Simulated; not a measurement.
Nb3WC4: results and run times by method

The system is a crystal of composition Nb3WC4. A run at the r²SCAN level (8 atoms, 6×6×10 k mesh) finished in 36 s, on 1 thread of an Arm Neoverse V2. Every run below took under five minutes.

Cell: 8 atoms, space group Cmmm, edges of 5.458, 5.458 and 3.148 Å, angles of 90°, 90° and 109.4°, 11.05 Å³ per atom. Single points with forces and stress, computed with an electronic-structure code. Settings: a 6×6×10 k mesh; no spin polarisation. Each run used 1 thread of an Arm Neoverse V2.

Method  Basis        Gap (eV)  Pressure (GPa)  Largest force (eV/Å)  Wall time  Notes
PBE     PAW, 420 eV  none      0.0             0.000                 1.9 min    also bands on a path, DOS, Bader charges, populations and fields on a grid
r²SCAN  PAW, 500 eV  none      −1.4            0.026                 36 s

No cost ratio is given, since the runs differ in settings.

The r²SCAN run was launched with:
    dft run input.yaml --threads 1 --pin off --max-ram 2560MiB --backend cpu --events-out ev --progress --plain --runs-dir out

Each time is the wall time of a single run on a host shared with other jobs, which makes it rough. The times of the program are those of a development build of December 2026. The results hold for the settings shown, and need not be converged.
